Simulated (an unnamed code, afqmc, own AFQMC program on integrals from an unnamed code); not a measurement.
# Timings for VNH2OCl: PBE and more

VNH2OCl has 6 atoms, and is taken here as neutral and with spin multiplicity 2.

Neighbour distances include: V–Cl 2.19 Å, V–O 1.75 Å, V–N 1.61 Å, O–H 0.96 Å. Single points, computed with the unnamed code. Settings: unrestricted.

| Method | Basis | Energy (hartree) | Wall time | Hardware | Notes |
| --- | --- | --- | --- | --- | --- |
| PBE | def2-TZVP (156 functions) | −1535.02477 | 2.6 s | 1 × NVIDIA H100 + 1 thread, AMD EPYC 7R13 (Zen 3) |  |
| r²SCAN | def2-TZVP (156 functions) | −1535.44525 | 2.8 s | 1 × NVIDIA H100 + 1 thread, AMD EPYC 7R13 (Zen 3) |  |
| B3LYP | def2-TZVP (156 functions) | −1535.58735 | 2.9 s | 1 × NVIDIA H100 + 1 thread, AMD EPYC 7R13 (Zen 3) |  |
| PBE0 | def2-TZVP (156 functions) | −1535.04043 | 3.6 s | 1 × NVIDIA H100 + 1 thread, AMD EPYC 7R13 (Zen 3) |  |
| ωB97M-V | def2-TZVP (156 functions) | −1535.40849 | 7.0 s | 1 × NVIDIA H100 + 1 thread, AMD EPYC 7R13 (Zen 3) |  |
| B2PLYP | def2-SVP (87 functions) | −1534.56703 | 18 s | 1 thread, AMD EPYC 7R13 (Zen 3) | 16 frozen orbitals |
| B2PLYP | def2-TZVP (156 functions) | −1535.07163 | 4.6 s | 1 × NVIDIA H100 + 1 thread, AMD EPYC 7R13 (Zen 3) | 16 frozen orbitals |

No ratio to PBE/def2-TZVP is drawn for the higher levels, because of different hardware or settings or searches for a lower state. ⟨S²⟩ of the unrestricted determinant reaches 0.98, against 0.75 for a pure spin state.

The geometry is the same as above. Single point, run with afqmc (an in-house AFQMC program). Settings: def2-SVP (87 functions); restricted open-shell; 25 correlated electrons; integrals made beforehand. AFQMC/CISD (phaseless, with the CISD trial state; statistical error 0.73 millihartree) result: energy −1533.23032 hartree.

The AFQMC/CISD/def2-SVP run was launched with `afqmc ham --method phaseless --trial cisd --walkers 3500 --populations 20 --least-time 60 --time-step 0.005 --steps-per-block 50 --equilibration-blocks 40 --max-blocks 4000 --target-error 0.0003 --factor-cut 1e-05 --start spin_pure --seed 1847 --release-times 0.24,0.48,0.8,1.2 --release-step 0.04 --release-every 5 --taylor-order 6`.

Times are wall-clock times, each measured once on a host shared with other jobs, which makes it rough. Other jobs may have used the GPU too. The unnamed code was a development build of December 2026, and later builds may differ in speed. Unless noted, its times include a search for a lower state from other starts. Results belong to these settings; their convergence is not shown here.
